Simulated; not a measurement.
# What r²SCAN and CCSD(T) cost for C2H3BrFSi

C2H3BrFSi (SMILES C=[C][SiH](F)Br) has 8 atoms, and is taken here as neutral and with spin multiplicity 2. A run at the CCSD(T)/def2-SVP level (107 basis functions) took 54 s, on 2 threads of an Arm Neoverse V2.

Neighbour distances include: Si–Br 2.22 Å, Si–F 1.62 Å, Si–C 1.81 Å, C–C 1.31 Å. Single points, run with an electronic-structure code. Settings: unrestricted. Each run used 2 threads of an Arm Neoverse V2.

| Method | Basis | Energy (hartree) | Correlation energy (hartree) | Wall time | Notes |
| --- | --- | --- | --- | --- | --- |
| MP2 | def2-TZVPP (225 functions) | −3039.32166 | −0.90962 | 14 s | 17 frozen orbitals |
| CCSD(T) | def2-SVP (107 functions) | −3038.56021 | −0.79014 | 54 s | 17 frozen orbitals |

No cost ratio is given, since the runs differ in settings. ⟨S²⟩ of the unrestricted determinant reaches 0.97, against 0.75 for a pure spin state.

Another geometry was used too. Neighbour distances include: Si–Br 2.23 Å, Si–F 1.60 Å, Si–C 1.82 Å, C–C 1.29 Å. Single point, computed with an electronic-structure code. Settings: def2-SVP (107 functions); unrestricted; no search from other starts. r²SCAN-D4 took 4.5 s on 2 threads of an Arm Neoverse V2. Result: energy −3040.86557 hartree.

The CCSD(T)/def2-SVP run was launched with `dft run input.yaml --threads 2 --pin off --max-ram 4350MiB --events-out events.jsonl --progress --plain --runs-dir runs`.

Each time is the wall time of a single run on a shared host, where other jobs can slow it. The times of the program are those of a development build of December 2026. Unless noted, its times include a search for a lower state from other starts. Results belong to these settings; their convergence is not shown here.
